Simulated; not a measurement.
How long does r²SCAN take for Co3NiGe4?

The system is a crystal of composition Co3NiGe4. A run at the r²SCAN level (8 atoms, 12×12×12 k mesh) took 9.5 min, on 4 threads of an AMD EPYC 7R43 (Zen 3).

Cell: 8 atoms, space group R3, edges of 4.655 Å, angles of 89.9°, 12.61 Å³ per atom. Single points with forces and stress, run with an electronic-structure code. Settings: no spin polarisation. Each one ran with 4 threads of an AMD EPYC 7R43 (Zen 3).

Method  Basis        k mesh    Gap (eV)  Pressure (GPa)  Largest force (eV/Å)  Wall time  Notes
PBE     PAW, 420 eV  6×6×6     none      0.0             0.004                 11 s
r²SCAN  PAW, 500 eV  12×12×12  none      −6.3            0.115                 9.5 min    also bands on a path, DOS, Bader charges, populations and fields on a grid

No cost ratio is given, since the runs differ in settings.

The r²SCAN run was launched with:
    dft run input.yaml --threads 4 --pin off --max-ram 8192MiB --backend cpu --events-out ev --progress --plain --runs-dir out

Times are wall-clock times, each measured once on a host shared with other jobs, which makes it rough. The times of the program are those of a development build of December 2026. Results belong to these settings; their convergence is not shown here.
